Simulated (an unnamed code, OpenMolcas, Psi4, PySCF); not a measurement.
CCl2 at 21 levels of theory: results, times and hardware

CCl2 (SMILES Cl[C]Cl) has 3 atoms, and is taken here as neutral and with spin multiplicity 3, which need not be its ground state. A run at the CCSD(T)/def2-TZVPP level (115 basis functions) finished in 51 s in the unnamed code, on 1 thread of an Arm Neoverse V1.

Neighbour distances: C–Cl 1.71 Å. Single points, run with the unnamed code. Settings: unrestricted.

Method    Basis                       Energy (hartree)  Correlation energy (hartree)  Wall time  Hardware                   Notes
PBE       STO-3G (23 functions)       −947.38833        –                             1.4 s      1 thread, Arm Neoverse V2
SVWN5     STO-3G (23 functions)       −944.42999        –                             0.80 s     1 thread, Arm Neoverse V2
r²SCAN    STO-3G (23 functions)       −947.81900        –                             4.2 s      1 thread, Arm Neoverse V2
HF        STO-3G (23 functions)       −946.43488        –                             0.14 s     1 thread, Arm Neoverse V2
HSE06     STO-3G (23 functions)       −947.52100        –                             1.9 s      1 thread, Arm Neoverse V2
PBE0      STO-3G (23 functions)       −947.53810        –                             1.5 s      1 thread, Arm Neoverse V2
ωB97M-V   STO-3G (23 functions)       −947.93523        –                             18 s       1 thread, Arm Neoverse V2
B2PLYP    STO-3G (23 functions)       −947.46143        –                             1.5 s      1 thread, Arm Neoverse V2  11 frozen orbitals
MP2       STO-3G (23 functions)       −946.47579        −0.04091                      0.14 s     1 thread, Arm Neoverse V2  11 frozen orbitals
RPA@PBE   STO-3G (23 functions)       −946.52467        −0.11023                      1.6 s      1 thread, Arm Neoverse V2  11 frozen orbitals
CCSD(T)   STO-3G (23 functions)       −946.49145        −0.05656                      0.24 s     1 thread, Arm Neoverse V2  11 frozen orbitals
CCSD(T)   def2-TZVPP (115 functions)  −957.33360        −0.54517                      51 s       1 thread, Arm Neoverse V1  11 frozen orbitals
CCSDT     STO-3G (23 functions)       −946.49201        −0.05712                      0.46 s     1 thread, Arm Neoverse V2  11 frozen orbitals
CCSDT(Q)  STO-3G (23 functions)       −946.49197        −0.05708                      0.70 s     1 thread, Arm Neoverse V2  11 frozen orbitals
CCSDTQ    STO-3G (23 functions)       −946.49195        −0.05707                      54 s       1 thread, Arm Neoverse V2  11 frozen orbitals
full CI   STO-3G (23 functions)       −946.49194        –                             0.36 s     1 thread, Arm Neoverse V2  11 frozen orbitals

No ratio to PBE/STO-3G is drawn for the higher levels, because of different hardware or settings or searches for a lower state. CCSDTQ/STO-3G lies 0.50 millihartree below CCSD(T)/STO-3G.

The geometry is the same as above. Single points, run with Psi4 1.11. Settings: def2-TZVPP (115 functions); unrestricted.

Method      Energy (hartree)  Correlation energy (hartree)  Dipole (D)  Hardware                                        Notes
PBE         −957.98170        –                             0.40        1 thread, Intel Xeon 6975P-C (Granite Rapids)   also forces
M06-L       −958.38054        –                             0.11        1 thread, Intel Xeon 6975P-C (Granite Rapids)
PBE0        −958.05353        –                             0.19        1 thread, Intel Xeon 6975P-C (Granite Rapids)
DSD-PBEP86  −957.69651        –                             –           1 thread, Intel Xeon Platinum 8375C (Ice Lake)  11 frozen orbitals; density fitting for correlation
MP3         −957.30643        −0.51800                      –           1 thread, Intel Xeon Platinum 8375C (Ice Lake)  11 frozen orbitals
CCSD        −957.30916        −0.52073                      –           1 thread, AMD EPYC 9R45 (Zen 5)                 11 frozen orbitals

The geometry is the same as above. Single points, run with PySCF 2.14.0. Settings: STO-6G (23 functions); unrestricted. Each run used 1 thread of an AMD EPYC 7R43 (Zen 3).

Method   Energy (hartree)  Correlation energy (hartree)  Dipole (D)  Notes
PBE      −954.62790        –                             0.51
r²SCAN   −955.06195        –                             0.79
PBE0     −954.76288        –                             0.77
B2PLYP   −954.68184        –                             –           11 frozen orbitals
MP2      −953.66465        −0.04126                      –           11 frozen orbitals
CISD     −953.67846        −0.05507                      –           11 frozen orbitals
CCSD(T)  −953.68059        −0.05720                      –           11 frozen orbitals
CCSDT    −953.68116        −0.05778                      –           11 frozen orbitals

CCSDT lies 0.57 millihartree below CCSD(T).

The geometry is the same as above. Single points, run with OpenMolcas 26.06. Settings: STO-3G (23 functions); unrestricted. Hardware for each run: 1 thread of an Arm Neoverse V1.

Method  Energy (hartree)  Dipole (D)
PBE     −947.38832        0.51
r²SCAN  −947.81902        0.78
HF      −946.43488        1.37
B3LYP   −947.82756        0.63

The CCSD(T)/def2-TZVPP run was launched with:
    dft run in.yaml --threads 1 --pin off --max-ram 2610MiB --events-out events.jsonl --progress --plain --runs-dir runs

Each time is the wall time of a single run on a host shared with other jobs, which makes it rough. The unnamed code was a development build of December 2026, and later builds may differ in speed. Unless noted, its times include a search for a lower state from other starts. Results belong to these settings; their convergence is not shown here.
